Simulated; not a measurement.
# How long does CCSDTQ take for GeAsH2?

GeAsH2 has 4 atoms, and is taken here as neutral and with spin multiplicity 2. A run at the CCSDTQ/cc-pVDZ level (64 basis functions) took 72 s, on one NVIDIA H100 GPU and 2 threads of an AMD EPYC 7R13 (Zen 3).

Neighbour distances: Ge–As 2.51 Å, As–H 1.53 Å, Ge–H 1.56 Å. Single points, run with an electronic-structure code.

| Method | Basis | Energy (hartree) | Correlation energy (hartree) | Wall time | Hardware | Notes |
| --- | --- | --- | --- | --- | --- | --- |
| PBE | cc-pVTZ (114 functions) | −4313.45367 | – | 15 s | 1 × NVIDIA H100 + 2 threads, AMD EPYC 7R13 (Zen 3) | unrestricted |
| revPBE | cc-pVTZ (114 functions) | −4313.77250 | – | 13 s | 1 × NVIDIA H100 + 2 threads, AMD EPYC 7R13 (Zen 3) | unrestricted |
| r²SCAN | cc-pVTZ (114 functions) | −4314.08222 | – | 13 s | 1 × NVIDIA H100 + 2 threads, AMD EPYC 7R13 (Zen 3) | unrestricted |
| HF | cc-pVTZ (114 functions) | −4310.77247 | – | 32 s | 1 thread, AMD EPYC 7R13 (Zen 3) | unrestricted |
| B3LYP | cc-pVTZ (114 functions) | −4314.19683 | – | 11 s | 1 × NVIDIA H100 + 2 threads, AMD EPYC 7R13 (Zen 3) | unrestricted |
| PBE0 | cc-pVTZ (114 functions) | −4313.56490 | – | 17 s | 1 × NVIDIA H100 + 2 threads, AMD EPYC 7R13 (Zen 3) | unrestricted |
| ωB97M-V | cc-pVTZ (114 functions) | −4313.84838 | – | 14 s | 1 × NVIDIA H100 + 2 threads, AMD EPYC 7R13 (Zen 3) | unrestricted |
| B2PLYP | cc-pVTZ (114 functions) | −4313.26871 | – | 9.5 s | 1 × NVIDIA H100 + 2 threads, AMD EPYC 7R13 (Zen 3) | 28 frozen orbitals; unrestricted |
| RPA@PBE | cc-pVTZ (114 functions) | −4311.15421 | −0.44713 | 22 s | 1 × NVIDIA H100 + 2 threads, AMD EPYC 7R13 (Zen 3) | 28 frozen orbitals; unrestricted |
| CCSD(T) | cc-pVTZ (114 functions) | −4311.03160 | −0.28229 | 19 s | 1 × NVIDIA H100 + 2 threads, AMD EPYC 7R13 (Zen 3) | 28 frozen orbitals; restricted open-shell |
| CCSDT(Q) | cc-pVTZ (114 functions) | −4311.03481 | −0.28550 | 47 s | 1 × NVIDIA H100 + 2 threads, AMD EPYC 7R13 (Zen 3) | 28 frozen orbitals; restricted open-shell |
| CCSDTQ | cc-pVDZ (64 functions) | −4310.84271 | −0.23963 | 72 s | 1 × NVIDIA H100 + 2 threads, AMD EPYC 7R13 (Zen 3) | 28 frozen orbitals; restricted open-shell |

No ratio to PBE/cc-pVTZ is drawn for the higher levels, because of different settings or searches for a lower state. ⟨S²⟩ of the unrestricted determinant reaches 1.28, against 0.75 for a pure spin state. CCSDT(Q)/cc-pVTZ lies 3.21 millihartree below CCSD(T)/cc-pVTZ. The T1 diagnostic reaches 0.051, so coupled cluster is less dependable here than usual.

The CCSDTQ/cc-pVDZ run was launched with `dft run in.yaml --threads 2 --pin off --events-out ev --progress --plain --max-ram 24576MiB --backend cuda --devices 0, --max-vram 18GiB`.

Each time is the wall time of a single run on a host shared with other jobs, which makes it rough. Other jobs may have used the GPU too. The program was a development build of December 2026, and later builds may differ in speed. Unless noted, its times include a search for a lower state from other starts. Results belong to these settings; their convergence is not shown here.
